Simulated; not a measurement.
# The cost of calculations on SiH2O2Cl

SiH2O2Cl (SMILES [O-][SiH](O)Cl) has 6 atoms, and is taken here with a charge of −1 and with spin multiplicity 1. A run at the CCSD(T)/def2-SVPD level (113 basis functions) took 9.6 s, on 2 threads of an Arm Neoverse V1. Every run below took under ten seconds.

Neighbour distances: Si–Cl 2.19 Å, Si–O 1.57 to 1.70 Å, Si–H 1.50 Å, O–H 0.96 Å. Single points, computed with an electronic-structure code. Hardware for each run: 2 threads of an Arm Neoverse V1.

| Method | Basis | Energy (hartree) | Correlation energy (hartree) | HOMO–LUMO gap (eV) | Wall time | Notes |
| --- | --- | --- | --- | --- | --- | --- |
| PBE0 | def2-TZVPD (187 functions) | −901.20694 | – | 6.01 | 4.5 s | also forces |
| MP2 | def2-TZVPPD (213 functions) | −900.41097 | −0.81326 | – | 5.4 s | 12 frozen orbitals |
| CCSD(T) | def2-SVPD (113 functions) | −899.85651 | −0.69957 | – | 9.6 s | 12 frozen orbitals |

No ratio to PBE0/def2-TZVPD is drawn for MP2/def2-TZVPPD or CCSD(T)/def2-SVPD, since the runs differ in settings.

Another geometry was used too. Neighbour distances: Si–Cl 2.19 Å, Si–O 1.52 to 1.66 Å, Si–H 1.47 Å, O–H 0.95 Å. Single point, computed with an electronic-structure code. Settings: def2-SVPD (113 functions); no search from other starts. r²SCAN-D4 took 1.9 s on 2 threads of an Arm Neoverse V1. Result: energy −901.07756 hartree.

The CCSD(T)/def2-SVPD run was launched with `dft run input.yaml --threads 2 --pin off --max-ram 4350MiB --events-out events.jsonl --progress --plain --runs-dir runs`.

Each time is the wall time of a single run on a host shared with other jobs, which makes it rough. The times of the program are those of a development build of December 2026. Unless noted, its times include a search for a lower state from other starts. Results belong to these settings; their convergence is not shown here.
